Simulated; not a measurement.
# C5H3FOS: results and run times by method

C5H3FOS (SMILES O=c1cccc(F)s1) has 11 atoms, and is taken here as neutral and with spin multiplicity 1. A run at the CCSD(T)/def2-SVP level (131 basis functions) finished in 23 s, on 4 threads of an Arm Neoverse V1. Every run below took under a minute.

Neighbour distances include: C–S 1.72 to 1.85 Å, C–F 1.32 Å, C–O 1.20 Å, C–C 1.35 to 1.45 Å. Single points, run with an electronic-structure code. Each run used 4 threads of an Arm Neoverse V1.
- MP2 (def2-TZVPP, 301 functions; 12 frozen orbitals): 8.4 s; energy −764.45968 hartree, correlation energy −1.42067 hartree
- CCSD(T) (def2-SVP, 131 functions; 12 frozen orbitals): 23 s; energy −763.68032 hartree, correlation energy −1.21447 hartree

No ratio is drawn from the two times, since the runs differ in settings.

Another geometry was used too. Neighbour distances include: C–S 1.72 to 1.84 Å, C–F 1.34 Å, C–O 1.20 Å, C–C 1.35 to 1.43 Å. Single point, run with an electronic-structure code. Settings: def2-SVP (131 functions); no search from other starts. r²SCAN-D4 took 1.9 s on 4 threads of an Arm Neoverse V1. Result: energy −764.96203 hartree.

The CCSD(T)/def2-SVP run was launched with `dft run input.yaml --threads 4 --pin off --max-ram 7830MiB --events-out events.jsonl --progress --plain --runs-dir runs`.

Times are wall-clock times, each measured once on a shared host, where other jobs can slow it. The program was a development build of December 2026, and later builds may differ in speed. Unless noted, its times include a search for a lower state from other starts. The results hold for the settings shown, and need not be converged.
